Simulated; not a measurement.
# What r²SCAN and PBE0 cost for TaH4O4Cl

TaH4O4Cl has 10 atoms, and is taken here as neutral and with spin multiplicity 3, which need not be its ground state. A run at the PBE0/def2-SVPD level (186 basis functions) needed 3.1 min, on 2 threads of a virtual AMD Turin (Zen 5). Every run below took under five minutes.

Neighbour distances: Ta–Cl 2.45 Å, Ta–O 1.86 to 1.90 Å, O–H 0.96 Å. Single point, computed with an electronic-structure code. Settings: def2-SVPD (186 functions); unrestricted; core potential. PBE0 took 3.1 min on 2 threads of a virtual AMD Turin (Zen 5). Result: energy −819.78311 hartree.

Another geometry was used too. Neighbour distances: Ta–Cl 2.29 Å, Ta–O 1.80 to 1.86 Å, O–H 0.95 to 0.96 Å. Single point, run with an electronic-structure code. Settings: def2-SVP (126 functions); unrestricted; no search from other starts; core potential. r²SCAN-D4 took 7.5 s on 2 threads of a virtual AMD Turin (Zen 5). Result: energy −820.05938 hartree.

The PBE0/def2-SVPD run was launched with `dft run input.yaml --threads 2 --pin off --max-ram 6090MiB --events-out events.jsonl --progress --plain --runs-dir runs`.

Times are wall-clock times, each measured once on a shared host, where other jobs can slow it. The program was a development build of December 2026, and later builds may differ in speed. Unless noted, its times include a search for a lower state from other starts. Results belong to these settings; their convergence is not shown here.
